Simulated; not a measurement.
# What HF and r²SCAN cost for GaSi2H7O

GaSi2H7O (SMILES [GaH3-][O+]1[SiH2][SiH2]1) has 11 atoms, and is taken here as neutral and with spin multiplicity 1. A run at the r²SCAN-D4/def2-SVP level (117 basis functions) needed 1.2 s, on 2 threads of an Intel Xeon 6975P-C (Granite Rapids). Every run below took under ten seconds.

Neighbour distances include: Ga–O 2.00 Å, Si–Si 2.28 Å, Si–O 1.72 Å, Ga–H 1.55 Å. Single points, run with an electronic-structure code. Each one ran with 2 threads of an Intel Xeon 6975P-C (Granite Rapids).

| Method | Basis | Energy (hartree) | HOMO–LUMO gap (eV) | Wall time | Notes |
| --- | --- | --- | --- | --- | --- |
| r²SCAN-D4 | def2-SVP (117 functions) | −2582.67069 | 3.40 | 1.2 s | no search from other starts |
| HF | STO-3G (48 functions) | −2549.98978 | – | 0.18 s |  |

No cost ratio is given, since the runs differ in settings.

The r²SCAN-D4/def2-SVP run was launched with `dft run input.yaml --threads 2 --pin off --max-ram 4350MiB --events-out events.jsonl --progress --plain --runs-dir runs`.

Times are wall-clock times, each measured once on a shared host, where other jobs can slow it. The program was a development build of December 2026, and later builds may differ in speed. Unless noted, its times include a search for a lower state from other starts. The results hold for the settings shown, and need not be converged.
